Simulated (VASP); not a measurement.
# The cost of calculations on TmBi

The system is a crystal of composition TmBi. A run at the r²SCAN level (2 atoms, 8×8×8 k mesh) finished in 12 min in VASP, with 1 MPI rank on an AMD EPYC (Zen 5).

Cell: 2 atoms, space group Pm-3m, edges of 3.937 Å, angles of 90°, 30.52 Å³ per atom. Single points with populations, computed with VASP 6.6.1. Settings: spin-polarised. Each one ran with 1 MPI rank on an AMD EPYC (Zen 5).

| Method | Basis | k mesh | Gap (eV) | Pressure (GPa) | Net moment (μB) | Wall time | Notes |
| --- | --- | --- | --- | --- | --- | --- | --- |
| PBE | PAW (Bi_d, Tm), 600 eV | 6×6×6 | none | −1.1 | 1.12 | 1.8 min | also fields on a grid |
| r²SCAN | PAW (Bi_d, Tm), 800 eV | 8×8×8 | none | −1.1 | 1.23 | 12 min |  |

No ratio is drawn from the two times, since the runs differ in settings. The time of r²SCAN includes a first step with PBE, which took 3.8 min.

Each step of the r²SCAN run was launched with `mpirun -np 1 vasp_std > vasp.out`.

Times are wall-clock times, each measured once on a shared host, where other jobs can slow it. Some runs may not have reached the lowest state. Results belong to these settings; their convergence is not shown here.
